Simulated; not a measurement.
The cost of calculations on C2H6AlClSi

C2H6AlClSi has 11 atoms, and is taken here as neutral and with spin multiplicity 1. A run at the CCSD(T)/def2-TZVPP level (272 basis functions) finished in 2.2 min, on 4 threads of an Arm Neoverse V2. Every run below took under five minutes.

Neighbour distances include: Al–Cl 2.59 Å, Al–Si 2.46 Å, C–Cl 1.79 Å, Si–C 1.90 Å. Single points, run with an electronic-structure code. Each run used 4 threads of an Arm Neoverse V2.

Method     Basis                       Energy (hartree)  Correlation energy (hartree)  HOMO–LUMO gap (eV)  Dipole (D)  Wall time  Notes
PBE-D4     def2-TZVPP (272 functions)  −1071.38620       –                             4.10                2.10        2.8 s      also forces
r²SCAN-D4  def2-TZVPP (272 functions)  −1071.83034       –                             4.49                2.20        5.5 s      also forces
B3LYP-D4   def2-TZVPP (272 functions)  −1072.04351       –                             5.72                2.11        5.5 s      also forces
PBE0-D4    def2-TZVPP (272 functions)  −1071.48335       –                             6.08                –           3.4 s
ωB97X-V    def2-TZVPP (272 functions)  −1071.78539       –                             10.43               –           8.5 s
B2PLYP     def2-TZVPP (272 functions)  −1071.51611       –                             –                   –           6.0 s      17 frozen orbitals
MP2        def2-QZVPP (504 functions)  −1070.40129       −0.77427                      –                   –           23 s       17 frozen orbitals
CCSD(T)    def2-TZVPP (272 functions)  −1070.41230       −0.81724                      –                   –           2.2 min    17 frozen orbitals

With matching settings and hardware, r²SCAN-D4/def2-TZVPP took about 2.0 times as long as PBE-D4/def2-TZVPP, and B3LYP-D4/def2-TZVPP about 2.0 times. No ratio to PBE-D4/def2-TZVPP is drawn for the other higher levels, since the runs differ in settings.

The CCSD(T)/def2-TZVPP run was launched with:
    dft run in.yaml --threads 4 --pin off --events-out ev --progress --plain --max-ram 10444MiB

Each time is the wall time of a single run on a shared host, where other jobs can slow it. The times of the program are those of a development build of December 2026. Unless noted, its times include a search for a lower state from other starts. The results hold for the settings shown, and need not be converged.
